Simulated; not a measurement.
# Timings for Na3Cd: PBE and r²SCAN

The system is a crystal of composition Na3Cd. A relaxation of cell and atoms at the r²SCAN level (8 atoms, 6×6×8 k mesh) took 4.0 min, on 1 thread of an Arm Neoverse V1. Every run below took under five minutes.

Starting cell: 8 atoms, space group P6_3/mmc, edges of 6.971, 6.971 and 5.616 Å, angles of 90°, 90° and 120°, 29.54 Å³ per atom. Relaxations of cell and atoms, run with an electronic-structure code. Settings: a 6×6×8 k mesh; no spin polarisation. Each one ran with 1 thread of an Arm Neoverse V1.

| Method | Basis | Relaxed volume (Å³/atom) | Gap (eV) | Wall time |
| --- | --- | --- | --- | --- |
| PBE | PAW, 420 eV | 30.46 | none | 1.8 min |
| r²SCAN | PAW, 500 eV | 29.77 | none | 4.0 min |

No cost ratio is given, since the runs differ in settings.

The r²SCAN run was launched with `dft run input.yaml --threads 1 --pin off --max-ram 2560MiB --backend cpu --events-out ev --progress --plain --runs-dir out`.

Each time is the wall time of a single run on a host shared with other jobs, which makes it rough. The times of the program are those of a development build of December 2026. Results belong to these settings; their convergence is not shown here.
